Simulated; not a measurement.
# CCuNP at 2 levels of theory: results, times and hardware

CCuNP (SMILES [Cu][C]1=[P+]=N1) has 4 atoms, and is taken here with a charge of +1 and with spin multiplicity 1. A run at the r²SCAN-D4/def2-SVP level (77 basis functions) needed 2.4 s, on 1 thread of an Arm Neoverse V1. Every run below took under ten seconds.

Neighbour distances: Cu–C 1.95 Å, P–N 1.66 Å, C–P 1.76 Å, C–N 1.30 Å. Single points, computed with an electronic-structure code. Hardware for each run: 1 thread of an Arm Neoverse V1.
- r²SCAN-D4 (def2-SVP, 77 functions; no search from other starts): 2.4 s; energy −2073.86104 hartree
- HF (STO-3G, 37 functions): 3.3 s; energy −2048.09662 hartree

No ratio is drawn from the two times, since the runs differ in settings.

The r²SCAN-D4/def2-SVP run was launched with `dft run input.yaml --threads 1 --pin off --max-ram 2610MiB --events-out events.jsonl --progress --plain --runs-dir runs`.

Each time is the wall time of a single run on a host shared with other jobs, which makes it rough. The program was a development build of December 2026, and later builds may differ in speed. Unless noted, its times include a search for a lower state from other starts. The results hold for the settings shown, and need not be converged.
